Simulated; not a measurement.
# The cost of calculations on C4H7ClGaN

C4H7ClGaN has 14 atoms, and is taken here as neutral and with spin multiplicity 1. A run at the CCSD(T)/def2-SVP level (155 basis functions) took 80 s, on 2 threads of an Intel Xeon at 2.7 GHz. Every run below took under five minutes.

Neighbour distances include: Ga–Cl 2.18 Å, Ga–N 1.87 Å, C–N 1.25 Å, C–C 1.36 to 1.56 Å. Single points, computed with an electronic-structure code. Each one ran with 2 threads of an Intel Xeon at 2.7 GHz.

| Method | Basis | Energy (hartree) | Correlation energy (hartree) | Wall time | Notes |
| --- | --- | --- | --- | --- | --- |
| MP2 | def2-TZVPP (343 functions) | −2594.13893 | −1.27047 | 35 s | 19 frozen orbitals |
| CCSD(T) | def2-SVP (155 functions) | −2593.36210 | −1.13542 | 80 s | 19 frozen orbitals |

No ratio is drawn from the two times, since the runs differ in settings.

Another geometry was used too. Neighbour distances include: Ga–Cl 2.08 Å, Ga–N 1.88 Å, C–N 1.24 Å, C–C 1.35 to 1.56 Å. Single point, computed with an electronic-structure code. Settings: def2-SVP (155 functions); no search from other starts. r²SCAN-D4 took 3.3 s on 2 threads of an Intel Xeon at 2.7 GHz. Result: energy −2595.76391 hartree.

The CCSD(T)/def2-SVP run was launched with `dft run input.yaml --threads 2 --pin off --max-ram 5220MiB --events-out events.jsonl --progress --plain --runs-dir runs`.

Times are wall-clock times, each measured once on a host shared with other jobs, which makes it rough. The program was a development build of December 2026, and later builds may differ in speed. Unless noted, its times include a search for a lower state from other starts. Results belong to these settings; their convergence is not shown here.
